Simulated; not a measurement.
# In11CP12: results and run times by method

The system is a supercell of composition In11CP12 with a charge of +1 per cell. A run at the HSE06 level (24 atoms, 1×1×1 shifted k mesh) took 11 s, on one NVIDIA H100 GPU and 5 threads of an AMD EPYC 7R13 (Zen 3).

Cell: 24 atoms, edges of 8.313, 8.313 and 12.469 Å, angles of 60°, 25.39 Å³ per atom. Single points with forces, populations and analysis of states, computed with an electronic-structure code. Settings: a 1×1×1 shifted k mesh; no spin polarisation; symmetry off.
- r²SCAN (plane waves to 500 eV with PAW): 17 s on 5 threads of an AMD EPYC 7R13 (Zen 3); gap 0.80 eV, largest force 0.103 eV/Å
- HSE06 (plane waves to 420 eV with PAW): 11 s on one NVIDIA H100 GPU and 5 threads of an AMD EPYC 7R13 (Zen 3); largest force 0.117 eV/Å

No ratio is drawn from the two times, since the runs differ in hardware and settings. At one k point in this cell, the results of HSE06 may be off.

The HSE06 run was launched with `dft run in.yaml --threads 5 --pin off --max-ram 61750MiB --runs-dir r --events-out ev --progress --plain --backend cuda --devices 0, --max-vram 37GiB`.

Times are wall-clock times, each measured once on a host shared with other jobs, which makes it rough. Other jobs may have used the GPU too. The times of the program are those of a development build of December 2026. Gaps lie between the cell's highest filled and lowest empty level on the k mesh. The 1×1×1 mesh is coarse, and a denser one would cost more. Results belong to these settings; their convergence is not shown here.
